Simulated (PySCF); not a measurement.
# The cost of calculations on C3H7AsBN

C3H7AsBN (SMILES CB([AsH2])CC#N) has 13 atoms, and is taken here as neutral and with spin multiplicity 1. A run at the PBE0/def2-TZVP level (245 basis functions) finished in 13 s in PySCF, on 1 thread of an AMD EPYC 7B13 (Zen 3). Every run below took under a minute.

Neighbour distances include: B–As 2.02 Å, C–N 1.14 Å, C–C 1.44 Å, B–C 1.57 to 1.60 Å. Single points, computed with PySCF 2.14.0 (with in-house routines). Settings: density fitting. Hardware for each run: 1 thread of an AMD EPYC 7B13 (Zen 3).
- OPBE (pcseg-1, 132 functions): 13 s; energy −2434.25256 hartree, HOMO–LUMO gap 4.18 eV, dipole 3.39 D
- PBE0 (def2-TZVP, 245 functions; continuum solvent, tetrahydrofuran): 13 s; energy −2433.55969 hartree, HOMO–LUMO gap 6.15 eV, dipole 4.33 D

No ratio is drawn from the two times, since the runs differ in settings.

Each time is the wall time of a single run on a shared host, where other jobs can slow it. The results hold for the settings shown, and need not be converged.
